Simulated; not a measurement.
# The cost of calculations on C3H6S2

C3H6S2 (SMILES S=CCCS) has 11 atoms, and is taken here as neutral and with spin multiplicity 1. A run at the CCSD(T)/def2-TZVPP level (261 basis functions) needed 2.2 min, on 4 threads of an Arm Neoverse V2. Every run below took under five minutes.

Neighbour distances: C–S 1.61 to 1.81 Å, C–C 1.49 to 1.53 Å, S–H 1.34 Å, C–H 1.09 to 1.10 Å. Single points, run with an electronic-structure code. Hardware for each run: 4 threads of an Arm Neoverse V2.

| Method | Basis | Energy (hartree) | Correlation energy (hartree) | HOMO–LUMO gap (eV) | Dipole (D) | Wall time | Notes |
| --- | --- | --- | --- | --- | --- | --- | --- |
| PBE-D4 | def2-TZVPP (261 functions) | −913.86110 | – | 2.04 | 1.40 | 2.5 s | also forces |
| r²SCAN-D4 | def2-TZVPP (261 functions) | −914.22826 | – | 2.37 | 1.47 | 4.6 s | also forces |
| B3LYP-D4 | def2-TZVPP (261 functions) | −914.41031 | – | 3.79 | 1.40 | 6.0 s | also forces |
| PBE0-D4 | def2-TZVPP (261 functions) | −913.93965 | – | 4.22 | – | 3.4 s |  |
| ωB97X-V | def2-TZVPP (261 functions) | −914.19979 | – | 8.82 | – | 8.0 s |  |
| B2PLYP | def2-TZVPP (261 functions) | −913.99047 | – | – | – | 7.5 s | 13 frozen orbitals |
| MP2 | def2-QZVPP (491 functions) | −913.14128 | −0.91573 | – | – | 23 s | 13 frozen orbitals |
| CCSD(T) | def2-TZVPP (261 functions) | −913.15037 | −0.95272 | – | – | 2.2 min | 13 frozen orbitals |

On like hardware and at like settings, r²SCAN-D4/def2-TZVPP took about 1.8 times as long as PBE-D4/def2-TZVPP, and B3LYP-D4/def2-TZVPP about 2.4 times. No ratio to PBE-D4/def2-TZVPP is drawn for the other higher levels, since the runs differ in settings.

The CCSD(T)/def2-TZVPP run was launched with `dft run in.yaml --threads 4 --pin off --events-out ev --progress --plain --max-ram 10444MiB`.

Times are wall-clock times, each measured once on a host shared with other jobs, which makes it rough. The program was a development build of December 2026, and later builds may differ in speed. Unless noted, its times include a search for a lower state from other starts. The results hold for the settings shown, and need not be converged.
